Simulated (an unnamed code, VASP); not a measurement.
# The cost of calculations on SiF7

The system is a crystal of composition SiF7. A run at the r²SCAN level (8 atoms, 10×10×4 k mesh) needed 73 s in the unnamed code, on 1 thread of an Arm Neoverse V2.

Starting cell: 8 atoms, space group Cmmm, edges of 4.034, 4.034 and 7.755 Å, angles of 90°, 90° and 122.7°, 13.27 Å³ per atom. Relaxation of cell and atoms, computed with VASP 6.6.1. Settings: plane waves to 600 eV with PAW (F, Si); a 6×6×2 k mesh; no spin polarisation; PBE. Result: relaxed volume 15.04 Å³/atom, no gap.

Another cell: 8 atoms, space group Cmmm, edges of 5.307, 5.307 and 8.699 Å, angles of 90°, 90° and 140.1°, 19.66 Å³ per atom. Single point with forces and stress, run with the unnamed code. Settings: plane waves to 500 eV with PAW; a 10×10×4 k mesh; no spin polarisation. r²SCAN took 73 s on 1 thread of an Arm Neoverse V2. Result: no gap, pressure −2.5 GPa, largest force 0.640 eV/Å.

The forces show that the atoms are well away from equilibrium.

The r²SCAN run was launched with `dft run input.yaml --threads 1 --pin off --max-ram 2560MiB --backend cpu --events-out ev --progress --plain --runs-dir out`.

Each time is the wall time of a single run on a host shared with other jobs, which makes it rough. The unnamed code was a development build of December 2026, and later builds may differ in speed. Results belong to these settings; their convergence is not shown here.
